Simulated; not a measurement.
The cost of calculations on ZrH2ClF3

ZrH2ClF3 has 7 atoms, and is taken here as neutral and with spin multiplicity 1. A geometry optimisation at the PBE0-D4/def2-SVP level (101 basis functions) took 26 s, on 2 threads of an AMD EPYC 7R43 (Zen 3).

Neighbour distances at the start: Zr–Cl 2.47 Å, Zr–F 1.88 to 1.89 Å, H–H 0.72 Å. No bond of normal length joins ZrClF3 and H2, which come within 2.58 Å. Geometry optimisation, run with an electronic-structure code. Settings: def2-SVP (101 functions); core potential. PBE0-D4 took 26 s on 2 threads of an AMD EPYC 7R43 (Zen 3). Result: energy −807.46418 hartree, dipole 1.07 D.

Neighbour distances at the start: Zr–Cl 2.48 Å, Zr–F 1.90 Å, H–H 0.72 Å. No bond of normal length joins ZrClF3 and H2, which come within 2.58 Å. Geometry optimisation, computed with an electronic-structure code. Settings: def2-SVP (101 functions); core potential. PBE took 19 s on 2 threads of an Arm Neoverse V1. Result: energy −807.45699 hartree, dipole 0.90 D.

The PBE0-D4 run was launched with:
    dft run input.yaml --threads 2 --pin off --max-ram 3072MiB --backend cpu --events-out ev --progress --plain --runs-dir out

Times are wall-clock times, each measured once on a host shared with other jobs, which makes it rough. The program was a development build of December 2026, and later builds may differ in speed. Unless noted, its times include a search for a lower state from other starts. The results hold for the settings shown, and need not be converged.
